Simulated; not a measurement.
# Timings for Li: PBE and r²SCAN

The system is a crystal of composition Li. A run at the r²SCAN level (1 atom, 22×22×24 k mesh) finished in 40 s, on 4 threads of an Arm Neoverse V2. Every run below took under a minute.

Cell: 1 atom, space group I4/mmm, edges of 2.989, 2.989 and 2.994 Å, angles of 114°, 114° and 100.9°, 20.22 Å³ per atom. Single points with forces, stress, bands on a path, DOS, Bader charges and populations, computed with an electronic-structure code. Settings: a 22×22×24 k mesh; no spin polarisation. Each one ran with 4 threads of an Arm Neoverse V2.

| Method | Basis | Gap (eV) | Pressure (GPa) | Wall time | Notes |
| --- | --- | --- | --- | --- | --- |
| PBE | PAW, 420 eV | none | 0.0 | 22 s | also fields on a grid |
| r²SCAN | PAW, 500 eV | none | 0.5 | 40 s |  |

No cost ratio is given, since the runs differ in settings.

The r²SCAN run was launched with `dft run input.yaml --threads 4 --pin off --max-ram 8192MiB --backend cpu --events-out ev --progress --plain --runs-dir out`.

Times are wall-clock times, each measured once on a shared host, where other jobs can slow it. The program was a development build of December 2026, and later builds may differ in speed. Results belong to these settings; their convergence is not shown here.
